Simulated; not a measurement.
# How long does CCSD(T) take for C4H8GeO?

C4H8GeO (SMILES C=C[C]([GeH3])=CO) has 14 atoms, and is taken here as neutral and with spin multiplicity 1. A run at the CCSD(T)/def2-SVP level (142 basis functions) needed 54 s, on 2 threads of an Arm Neoverse V1. Every run below took under a minute.

Neighbour distances include: Ge–C 1.94 Å, C–O 1.33 Å, C–C 1.34 to 1.46 Å, Ge–H 1.54 to 1.55 Å. Single points, computed with an electronic-structure code. Hardware for each run: 2 threads of an Arm Neoverse V1.
- MP2 (def2-TZVPP, 315 functions; 14 frozen orbitals): 17 s; energy −2307.54578 hartree, correlation energy −1.14967 hartree
- CCSD(T) (def2-SVP, 142 functions; 14 frozen orbitals): 54 s; energy −2306.90522 hartree, correlation energy −1.03737 hartree

No ratio is drawn from the two times, since the runs differ in settings.

Another geometry was used too. Neighbour distances include: Ge–C 1.95 Å, C–O 1.35 Å, C–C 1.33 to 1.45 Å, Ge–H 1.49 to 1.50 Å. Single point, run with an electronic-structure code. Settings: def2-SVP (142 functions); no search from other starts. r²SCAN-D4 took 3.3 s on 2 threads of an Arm Neoverse V1. Result: energy −2308.83909 hartree, HOMO–LUMO gap 4.13 eV.

The CCSD(T)/def2-SVP run was launched with `dft run input.yaml --threads 2 --pin off --max-ram 5220MiB --events-out events.jsonl --progress --plain --runs-dir runs`.

Each time is the wall time of a single run on a host shared with other jobs, which makes it rough. The times of the program are those of a development build of December 2026. Unless noted, its times include a search for a lower state from other starts. Results belong to these settings; their convergence is not shown here.
